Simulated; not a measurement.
# Timings for Hf32O62: PBEsol and HSE06

The system is a supercell of composition Hf32O62 with a charge of +2 per cell. A run at the HSE06 level (94 atoms, 1×1×1 shifted k mesh) took 50 s, on one NVIDIA GB200 GPU and 8 threads of an Arm Neoverse V2. Every run below took under a minute.

Cell: 94 atoms, edges of 10.457, 10.035 and 10.083 Å, angles of 90°, 11.26 Å³ per atom. Single point with forces, populations and analysis of states, computed with an electronic-structure code. Settings: plane waves to 420 eV with PAW; a 1×1×1 shifted k mesh; no spin polarisation; symmetry off. HSE06 took 50 s on one NVIDIA GB200 GPU and 8 threads of an Arm Neoverse V2. Result: gap 1.85 eV, largest force 0.163 eV/Å.

Starting cell: 94 atoms, edges of 10.457, 10.035 and 10.083 Å, angles of 90°, 11.26 Å³ per atom. Its atoms' positions may differ from those above. Relaxation of the atoms, computed with an electronic-structure code. Further output: populations. Settings: plane waves to 420 eV with PAW; a 1×1×1 shifted k mesh; no spin polarisation; symmetry off. PBEsol took 7.8 s on one NVIDIA GB200 GPU and 8 threads of an Arm Neoverse V2. Result: gap 1.06 eV.

The HSE06 run was launched with `dft run in.yaml --threads 8 --pin off --max-ram 118750MiB --runs-dir r --events-out ev --progress --plain --backend cuda --devices 0, --max-vram 170GiB`.

Times are wall-clock times, each measured once on a host shared with other jobs, which makes it rough. Other jobs may have used the GPU too. The times of the program are those of a development build of December 2026. Gaps lie between the cell's highest filled and lowest empty level on the k mesh. Results belong to these settings; their convergence is not shown here.
